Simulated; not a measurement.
# C3H7Ge at 2 levels of theory: results, times and hardware

C3H7Ge has 11 atoms, and is taken here as neutral and with spin multiplicity 2. A run at the r²SCAN-D4/def2-SVP level (109 basis functions) finished in 8.4 s, on 2 threads of an Arm Neoverse V1. Every run below took under ten seconds.

Neighbour distances: Ge–C 2.00 Å, C–C 1.49 to 1.51 Å, C–H 1.08 to 1.09 Å. No bond of normal length joins C3H5Ge, H and H, which come within 0.86 Å. Single points, computed with an electronic-structure code. Settings: unrestricted. Hardware for each run: 2 threads of an Arm Neoverse V1.

| Method | Basis | Energy (hartree) | Wall time | Notes |
| --- | --- | --- | --- | --- |
| r²SCAN-D4 | def2-SVP (109 functions) | −2194.97164 | 8.4 s | no search from other starts |
| HF | STO-3G (40 functions) | −2167.86289 | 0.97 s |  |

No ratio is drawn from the two times, since the runs differ in settings.

The r²SCAN-D4/def2-SVP run was launched with `dft run input.yaml --threads 2 --pin off --max-ram 4350MiB --events-out events.jsonl --progress --plain --runs-dir runs`.

Each time is the wall time of a single run on a shared host, where other jobs can slow it. The times of the program are those of a development build of December 2026. Unless noted, its times include a search for a lower state from other starts. Results belong to these settings; their convergence is not shown here.
